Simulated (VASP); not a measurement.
# The cost of calculations on Al7Si9C9N7

The system is a periodic cell of composition Al7Si9C9N7. A run at the HSE06 level (96 atoms, 1×1×1 k mesh) needed 3.9 min in VASP, on one NVIDIA H100 GPU and 1 MPI rank on an Intel Xeon Platinum 8481C (Sapphire Rapids).

Cell: 96 atoms, space group P1, edges of 9.335, 10.728 and 10.057 Å, angles of 90°, 10.49 Å³ per atom. Single points with forces and stress, computed with VASP 6.6.1. Settings: plane waves to 520 eV with PAW (Al, C, N, Si); no spin polarisation.
- PBEsol (1×1×1 shifted mesh; symmetry off): 74 min with 1 MPI rank on an Intel Xeon Platinum 8488C (Sapphire Rapids); gap 2.12 eV, pressure 0.2 GPa, largest force 0.047 eV/Å
- HSE06 (1×1×1 mesh; PRECFOCK = Fast): 3.9 min on one NVIDIA H100 GPU and 1 MPI rank on an Intel Xeon Platinum 8481C (Sapphire Rapids); gap 2.95 eV, pressure −2.0 GPa, largest force 0.276 eV/Å

No ratio is drawn from the two times, since the runs differ in hardware and settings. The time of HSE06 includes a first step with PBE, which took 48 s.

Each step of the HSE06 run was launched with `mpirun -np 1 vasp_gam > vasp.out`.

Times are wall-clock times, each measured once on a host shared with other jobs, which makes it rough. Other jobs may have used the GPU too. Gaps are read on the k mesh, which can miss the band edges. Results belong to these settings; their convergence is not shown here.
